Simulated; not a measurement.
Timings for C2H2ClSi: PBE, CCSD(T) and more

C2H2ClSi has 6 atoms, and is taken here with a charge of +1 and with spin multiplicity 1. A run at the CCSD(T)/def2-TZVPP level (174 basis functions) took 30 s, on 2 threads of an Arm Neoverse V1. Every run below took under a minute.

Neighbour distances include: Si–Cl 2.49 Å, C–Cl 1.78 Å, Si–C 1.84 Å, C–C 1.33 Å. Single points, computed with an electronic-structure code. Settings: def2-TZVPP (174 functions). Each run used 2 threads of an Arm Neoverse V1.

Method     Energy (hartree)  Correlation energy (hartree)  HOMO–LUMO gap (eV)  Wall time  Notes
PBE-D4     −826.37133        –                             –                   1.9 s
r²SCAN-D4  −826.68921        –                             –                   4.1 s
B3LYP-D4   −826.84184        –                             –                   2.5 s
PBE0-D4    −826.43361        –                             4.54                2.7 s
ωB97M-V    −826.73324        –                             –                   8.0 s
CCSD(T)    −825.69015        −0.64594                      –                   30 s       12 frozen orbitals

With matching settings and hardware, r²SCAN-D4 took about 2.2 times as long as PBE-D4, ωB97M-V about 4.3 times and CCSD(T) about 16 times.

The CCSD(T) run was launched with:
    dft run in.yaml --threads 2 --pin off --events-out ev --progress --plain --max-ram 4352MiB

Times are wall-clock times, each measured once on a shared host, where other jobs can slow it. The program was a development build of December 2026, and later builds may differ in speed. Unless noted, its times include a search for a lower state from other starts. The results hold for the settings shown, and need not be converged.
